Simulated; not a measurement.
# CGeP: results and run times by method

CGeP has 3 atoms, and is taken here with a charge of +1 and with spin multiplicity 5, which need not be its ground state. A run at the CCSDT(Q)/cc-pVDZ level (59 basis functions) took 30 s, on 1 thread of an AMD EPYC 9R45 (Zen 5). Every run below took under a minute.

Neighbour distances: Ge–C 1.84 Å, C–P 1.72 Å. Single points, computed with an electronic-structure code. Settings: cc-pVDZ (59 functions); unrestricted. Hardware for each run: 1 thread of an AMD EPYC 9R45 (Zen 5).

| Method | Energy (hartree) | Correlation energy (hartree) | Wall time | Notes |
| --- | --- | --- | --- | --- |
| PBE | −2455.39866 | – | 3.7 s |  |
| B97M-V | −2455.43780 | – | 9.0 s |  |
| r²SCAN | −2455.85624 | – | 6.0 s |  |
| HF | −2453.52537 | – | 2.6 s |  |
| B3LYP | −2455.97949 | – | 2.1 s |  |
| PBE0 | −2455.48047 | – | 3.0 s |  |
| ωB97M-V | −2455.77148 | – | 10 s |  |
| B2PLYP | −2455.33223 | – | 4.7 s | 20 frozen orbitals |
| RPA@PBE | −2453.89537 | −0.40666 | 5.5 s | 20 frozen orbitals |
| CCSD | −2453.78609 | −0.26072 | 15 s | 15 frozen orbitals |
| CCSD(T) | −2453.77811 | −0.25273 | 13 s | 20 frozen orbitals |
| CCSDT(Q) | −2453.78076 | −0.25538 | 30 s | 20 frozen orbitals |

No ratio to PBE is drawn for the higher levels, because of searches for a lower state. CCSDT(Q) lies 2.65 millihartree below CCSD(T).

The CCSDT(Q) run was launched with `dft run in.yaml --threads 1 --pin off --events-out ev --progress --plain --max-ram 2393MiB`.

Each time is the wall time of a single run on a shared host, where other jobs can slow it. The times of the program are those of a development build of December 2026. Unless noted, its times include a search for a lower state from other starts. Results belong to these settings; their convergence is not shown here.
